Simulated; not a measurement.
What r²SCAN and CCSD(T) cost for C2H9BO3Si2

C2H9BO3Si2 (SMILES [SiH3]OBC1CO[SiH2]O1) has 17 atoms, and is taken here as neutral and with spin multiplicity 1. A run at the CCSD(T)/def2-SVP level (165 basis functions) needed 51 s, on 4 threads of an Arm Neoverse V2. Every run below took under a minute.

Neighbour distances include: Si–O 1.67 to 1.69 Å, C–O 1.42 to 1.43 Å, B–O 1.34 Å, C–C 1.54 Å. Single points, computed with an electronic-structure code. Each one ran with 4 threads of an Arm Neoverse V2.

Method   Basis                       Energy (hartree)  Correlation energy (hartree)  Wall time  Notes
MP2      def2-TZVPP (396 functions)  −909.80375        −1.37118                      12 s       16 frozen orbitals
CCSD(T)  def2-SVP (165 functions)    −909.01771        −1.19458                      51 s       16 frozen orbitals

No ratio is drawn from the two times, since the runs differ in settings.

Another geometry was used too. Neighbour distances include: Si–O 1.64 Å, C–O 1.40 to 1.42 Å, B–O 1.31 Å, C–C 1.54 Å. Single point, run with an electronic-structure code. Settings: def2-SVP (165 functions); no search from other starts. r²SCAN-D4 took 2.4 s on 4 threads of an Arm Neoverse V2. Result: energy −910.59019 hartree.

The CCSD(T)/def2-SVP run was launched with:
    dft run input.yaml --threads 4 --pin off --max-ram 7830MiB --events-out events.jsonl --progress --plain --runs-dir runs

Each time is the wall time of a single run on a host shared with other jobs, which makes it rough. The times of the program are those of a development build of December 2026. Unless noted, its times include a search for a lower state from other starts. Results belong to these settings; their convergence is not shown here.
